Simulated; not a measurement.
C4H8SeSi: results and run times by method

C4H8SeSi (SMILES [SiH3]C1C=C[Se]C1) has 14 atoms, and is taken here as neutral and with spin multiplicity 1. A run at the r²SCAN-D4/def2-SVP level (146 basis functions) took 2.3 s, on 4 threads of an Arm Neoverse V1. Every run below took under ten seconds.

Neighbour distances include: C–Se 1.90 to 1.99 Å, Si–C 1.91 Å, C–C 1.32 to 1.53 Å, Si–H 1.46 Å. Single points, run with an electronic-structure code. Each run used 4 threads of an Arm Neoverse V1.

Method     Basis                     Energy (hartree)  Wall time  Notes
r²SCAN-D4  def2-SVP (146 functions)  −2847.62682       2.3 s      no search from other starts
HF         STO-3G (55 functions)     −2813.43353       0.26 s

No ratio is drawn from the two times, since the runs differ in settings.

The r²SCAN-D4/def2-SVP run was launched with:
    dft run input.yaml --threads 4 --pin off --max-ram 7830MiB --events-out events.jsonl --progress --plain --runs-dir runs

Times are wall-clock times, each measured once on a shared host, where other jobs can slow it. The times of the program are those of a development build of December 2026. Unless noted, its times include a search for a lower state from other starts. The results hold for the settings shown, and need not be converged.
